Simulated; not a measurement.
Timings for ScAl4: PBE, CCSD(T) and more

ScAl4 has 5 atoms, and is taken here with a charge of −1 and with spin multiplicity 1. A run at the CCSD(T)/def2-TZVPPD level (259 basis functions) finished in 10 min, on 4 threads of an Arm Neoverse V1, building on an earlier run.

Neighbour distances: Sc–Al 2.58 to 2.79 Å, Al–Al 2.75 to 2.91 Å. Single points, computed with an electronic-structure code. Settings: no search from other starts; started from an earlier run. Hardware for each run: 4 threads of an Arm Neoverse V1.

Method      Basis                        Energy (hartree)  Correlation energy (hartree)  HOMO–LUMO gap (eV)  Wall time  Notes
PBE-D4      def2-TZVPD (220 functions)   −1729.72857       –                             0.46                4.5 s      also forces
r²SCAN-D4   def2-TZVPD (220 functions)   −1730.31159       –                             0.56                9.0 s
HF          def2-TZVPD (220 functions)   −1727.33833       –                             4.59                10 s
HSE06-D4    def2-TZVPD (220 functions)   −1729.78395       –                             0.96                6.0 s
PBE0-D4     def2-TZVPD (220 functions)   −1729.81369       –                             1.65                9.5 s
r²SCANh-D4  def2-TZVPD (220 functions)   −1730.29001       –                             1.00                11 s
MP2         def2-TZVPD (220 functions)   −1728.01681       −0.67846                      –                   6.5 s      25 frozen orbitals
CCSD(T)     def2-TZVPPD (259 functions)  −1728.08674       −0.74760                      –                   10 min     25 frozen orbitals

No ratio to PBE-D4/def2-TZVPD is drawn for the higher levels, since the runs differ in settings. The T1 diagnostic reaches 0.047, so coupled cluster is less dependable here than usual.

The CCSD(T)/def2-TZVPPD run was launched with:
    dft run in.yaml --threads 4 --pin off --events-out ev --progress --plain --max-ram 4787MiB

Each time is the wall time of a single run on a host shared with other jobs, which makes it rough. The times of the program are those of a development build of December 2026. The results hold for the settings shown, and need not be converged.
